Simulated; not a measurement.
# NaBH2Se: results and run times by method

NaBH2Se has 5 atoms, and is taken here as neutral and with spin multiplicity 1. A run at the CCSD(T)/def2-TZVPP level (139 basis functions) took 28 s, on 2 threads of an Arm Neoverse V2.

Neighbour distances: B–Se 1.94 Å, Na–B 2.49 Å, Se–H 1.50 to 1.57 Å. Single points, run with an electronic-structure code. Settings: def2-TZVPP (139 functions). Each one ran with 2 threads of an Arm Neoverse V2.
- PBE-D4: 1.6 s; energy −2589.23442 hartree
- r²SCAN-D4: 3.3 s; energy −2589.68379 hartree
- B3LYP-D4: 2.5 s; energy −2589.80474 hartree
- PBE0-D4: 2.1 s; energy −2589.32135 hartree, HOMO–LUMO gap 2.58 eV
- ωB97M-V: 8.5 s; energy −2589.56583 hartree
- CCSD(T) (11 frozen orbitals): 28 s; energy −2587.98581 hartree, correlation energy −0.62127 hartree

With matching settings and hardware, r²SCAN-D4 took about 2.1 times as long as PBE-D4, ωB97M-V about 5.3 times and CCSD(T) about 17 times.

The CCSD(T) run was launched with `dft run in.yaml --threads 2 --pin off --events-out ev --progress --plain --max-ram 4352MiB`.

Times are wall-clock times, each measured once on a shared host, where other jobs can slow it. The times of the program are those of a development build of December 2026. Unless noted, its times include a search for a lower state from other starts. The results hold for the settings shown, and need not be converged.
